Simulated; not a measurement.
# Timings for C2HGe: PBE, CCSDT(Q) and more

C2HGe has 4 atoms, and is taken here as neutral and with spin multiplicity 4, which need not be its ground state. A run at the CCSDT(Q)/cc-pVDZ level (60 basis functions) took 73 s, on 1 thread of an Arm Neoverse V1. Every run below took under five minutes.

Neighbour distances: Ge–C 1.90 Å, C–C 1.22 Å, C–H 1.07 Å. Single points, computed with an electronic-structure code.

| Method | Basis | Energy (hartree) | Correlation energy (hartree) | Wall time | Hardware | Notes |
| --- | --- | --- | --- | --- | --- | --- |
| PBE | cc-pVDZ (60 functions) | −2153.15164 | – | 6.0 s | 1 thread, Arm Neoverse V1 | unrestricted |
| revPBE | cc-pVDZ (60 functions) | −2153.39403 | – | 4.9 s | 1 thread, Arm Neoverse V1 | unrestricted |
| r²SCAN | cc-pVDZ (60 functions) | −2153.51338 | – | 14 s | 1 thread, Arm Neoverse V1 | unrestricted |
| HF | cc-pVDZ (60 functions) | −2151.49363 | – | 1.9 s | 1 thread, Arm Neoverse V1 | unrestricted |
| B3LYP | cc-pVDZ (60 functions) | −2153.60755 | – | 7.0 s | 1 thread, Arm Neoverse V1 | unrestricted |
| PBE0 | cc-pVDZ (60 functions) | −2153.21017 | – | 3.1 s | 1 thread, Arm Neoverse V1 | unrestricted |
| ωB97M-V | cc-pVDZ (60 functions) | −2153.42274 | – | 14 s | 1 thread, Arm Neoverse V1 | unrestricted |
| B2PLYP | cc-pVDZ (60 functions) | −2153.07056 | – | 10 s | 1 thread, Arm Neoverse V1 | 16 frozen orbitals; unrestricted |
| MP2 | cc-pVDZ (60 functions) | −2151.78269 | −0.28906 | 3.6 s | 1 thread, Arm Neoverse V1 | 11 frozen orbitals; unrestricted; also forces |
| RPA@PBE | cc-pVDZ (60 functions) | −2151.92968 | −0.48106 | 8.5 s | 1 thread, Arm Neoverse V1 | 16 frozen orbitals; unrestricted |
| CCSD(T) | cc-pVDZ (60 functions) | −2151.81120 | −0.31757 | 10 s | 1 thread, Arm Neoverse V1 | 16 frozen orbitals; unrestricted |
| CCSD(T) | cc-pVTZ (117 functions) | −2151.96574 | −0.38485 | 7.5 s | 1 × NVIDIA H100 + 2 threads, AMD EPYC 7R13 (Zen 3) | 16 frozen orbitals; restricted open-shell; also forces |
| CCSDT | 6-31G (49 functions) | −2151.38297 | −0.22506 | 14 s | 1 thread, Arm Neoverse V1 | 16 frozen orbitals; restricted open-shell |
| CCSDT(Q) | cc-pVDZ (60 functions) | −2151.81380 | −0.32017 | 73 s | 1 thread, Arm Neoverse V1 | 16 frozen orbitals; unrestricted |

No ratio to PBE/cc-pVDZ is drawn for the higher levels, because of different hardware or settings or searches for a lower state. ⟨S²⟩ of the unrestricted determinant reaches 3.91, against 3.75 for a pure spin state. CCSDT(Q)/cc-pVDZ lies 2.60 millihartree below CCSD(T)/cc-pVDZ.

The CCSDT(Q)/cc-pVDZ run was launched with `dft run in.yaml --threads 1 --pin off --events-out ev --progress --plain --max-ram 2393MiB`.

Each time is the wall time of a single run on a shared host, where other jobs can slow it. Other jobs may have used the GPU too. The times of the program are those of a development build of December 2026. Unless noted, its times include a search for a lower state from other starts. Results belong to these settings; their convergence is not shown here.
